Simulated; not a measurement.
# How long does CCSD(T) take for CH5AlGeO?

CH5AlGeO (SMILES [CH3][Ge][O][AlH2]) has 9 atoms, and is taken here as neutral and with spin multiplicity 3, which need not be its ground state. A run at the CCSD(T)/def2-SVP level (103 basis functions) needed 35 s, on 2 threads of an Arm Neoverse V1.

Neighbour distances include: Ge–O 1.80 Å, Ge–C 2.03 Å, Al–O 1.73 Å, Al–H 1.59 to 1.60 Å. Single points, computed with an electronic-structure code. Settings: unrestricted. Hardware for each run: 2 threads of an Arm Neoverse V1.
- MP2 (def2-TZVPP, 222 functions; 16 frozen orbitals): 8.7 s; energy −2433.69673 hartree, correlation energy −0.70590 hartree
- CCSD(T) (def2-SVP, 103 functions; 16 frozen orbitals): 35 s; energy −2433.13534 hartree, correlation energy −0.63644 hartree

No ratio is drawn from the two times, since the runs differ in settings.

Another geometry was used too. Neighbour distances include: Ge–O 1.80 Å, Ge–C 2.02 Å, Al–O 1.72 Å, Al–H 1.60 Å. Single point, computed with an electronic-structure code. Settings: def2-TZVPD (219 functions); unrestricted. PBE0 took 15 s on 2 threads of an Arm Neoverse V1. Result: energy −2435.28664 hartree.

The CCSD(T)/def2-SVP run was launched with `dft run input.yaml --threads 2 --pin off --max-ram 4350MiB --events-out events.jsonl --progress --plain --runs-dir runs`.

Each time is the wall time of a single run on a host shared with other jobs, which makes it rough. The program was a development build of December 2026, and later builds may differ in speed. Unless noted, its times include a search for a lower state from other starts. Results belong to these settings; their convergence is not shown here.
